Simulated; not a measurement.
Timings for CHGaP: PBE, CCSD(T) and more

CHGaP has 4 atoms, and is taken here with a charge of +1 and with spin multiplicity 5, which need not be its ground state. A run at the CCSD(T)/cc-pVDZ level (64 basis functions) finished in 26 s, on 1 thread of an Intel Xeon at 2.5 GHz. Every run below took under a minute.

Neighbour distances: Ga–P 2.16 Å, Ga–C 1.85 Å, C–H 1.08 Å. Single points, computed with an electronic-structure code. Settings: cc-pVDZ (64 functions). Hardware for each run: 1 thread of an Intel Xeon at 2.5 GHz.

Method   Energy (hartree)  Correlation energy (hartree)  Wall time  Notes
BLYP     −2304.47401       –                             4.0 s      unrestricted
PBE      −2303.91473       –                             3.9 s      unrestricted
r²SCAN   −2304.36057       –                             11 s       unrestricted; also forces
HF       −2302.04976       –                             7.0 s      unrestricted
B3LYP    −2304.48293       –                             6.0 s      unrestricted
ωB97M-V  −2304.27747       –                             24 s       unrestricted; also forces
ωB97X-V  −2304.16378       –                             19 s       unrestricted
B2PLYP   −2303.83095       –                             6.5 s      20 frozen orbitals; unrestricted
MP2      −2302.25789       −0.22000                      8.5 s      15 frozen orbitals; restricted open-shell; also forces
RPA@PBE  −2302.39328       −0.38064                      6.0 s      20 frozen orbitals; unrestricted
CCSD(T)  −2302.28379       −0.23403                      26 s       20 frozen orbitals; unrestricted; also forces

No ratio to PBE is drawn for the higher levels, because of different settings or searches for a lower state. A busy host probably lengthened the run of HF.

The CCSD(T) run was launched with:
    dft run in.yaml --threads 1 --pin off --events-out ev --progress --plain --max-ram 2393MiB

Each time is the wall time of a single run on a host shared with other jobs, which makes it rough. The times of the program are those of a development build of December 2026. Unless noted, its times include a search for a lower state from other starts. Results belong to these settings; their convergence is not shown here.
